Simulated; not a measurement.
# The cost of calculations on C5H10BF

C5H10BF (SMILES BC1(F)CCCC1) has 17 atoms, and is taken here as neutral and with spin multiplicity 1. A run at the CCSD(T)/def2-SVP level (148 basis functions) needed 66 s, on 2 threads of an Arm Neoverse V1. Every run below took under five minutes.

Neighbour distances include: C–F 1.41 Å, C–C 1.53 to 1.57 Å, B–C 1.55 Å, C–H 1.10 Å. Single points, run with an electronic-structure code. Hardware for each run: 2 threads of an Arm Neoverse V1.

| Method | Basis | Energy (hartree) | Correlation energy (hartree) | Wall time | Notes |
| --- | --- | --- | --- | --- | --- |
| MP2 | def2-TZVPP (357 functions) | −320.58074 | −1.19846 | 19 s | 7 frozen orbitals |
| CCSD(T) | def2-SVP (148 functions) | −320.08807 | −1.06784 | 66 s | 7 frozen orbitals |

No cost ratio is given, since the runs differ in settings.

Another geometry was used too. Neighbour distances include: C–F 1.40 Å, C–C 1.53 to 1.55 Å, B–C 1.58 Å, C–H 1.09 Å. Single point, run with an electronic-structure code. Settings: def2-SVP (148 functions); no search from other starts. r²SCAN-D4 took 4.2 s on 2 threads of an Arm Neoverse V1. Result: energy −320.78772 hartree, HOMO–LUMO gap 4.82 eV.

The CCSD(T)/def2-SVP run was launched with `dft run input.yaml --threads 2 --pin off --max-ram 5220MiB --events-out events.jsonl --progress --plain --runs-dir runs`.

Each time is the wall time of a single run on a host shared with other jobs, which makes it rough. The program was a development build of December 2026, and later builds may differ in speed. Unless noted, its times include a search for a lower state from other starts. The results hold for the settings shown, and need not be converged.
